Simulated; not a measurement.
# Timings for BiP3: PBEsol and r²SCAN

The system is a crystal of composition BiP3. A relaxation of cell and atoms at the r²SCAN level (8 atoms, 6×6×6 k mesh) took 45 s, on 2 threads of an AMD EPYC 9R45 (Zen 5). Every run below took under a minute.

Starting cell: 8 atoms, space group R-3m, edges of 5.525 Å, angles of 86.1°, 20.95 Å³ per atom. Relaxation of cell and atoms, run with an electronic-structure code. Settings: plane waves to 500 eV with PAW; a 6×6×6 k mesh; no spin polarisation. r²SCAN took 45 s on 2 threads of an AMD EPYC 9R45 (Zen 5). Result: relaxed volume 24.04 Å³/atom, no gap.

Starting cell: 8 atoms, space group R-3m, edges of 5.672 Å, angles of 86.6°, 22.70 Å³ per atom. Relaxation of cell and atoms, run with an electronic-structure code. Settings: plane waves to 420 eV with PAW; a 6×6×6 k mesh; no spin polarisation. PBEsol took 41 s on 2 threads of an Arm Neoverse V2. Result: relaxed volume 22.74 Å³/atom, gap 0.04 eV.

The r²SCAN run was launched with `dft run input.yaml --threads 2 --pin off --max-ram 5120MiB --backend cpu --events-out ev --progress --plain --runs-dir out`.

Times are wall-clock times, each measured once on a shared host, where other jobs can slow it. The program was a development build of December 2026, and later builds may differ in speed. Gaps are read on the k mesh, which can miss the band edges. Results belong to these settings; their convergence is not shown here.
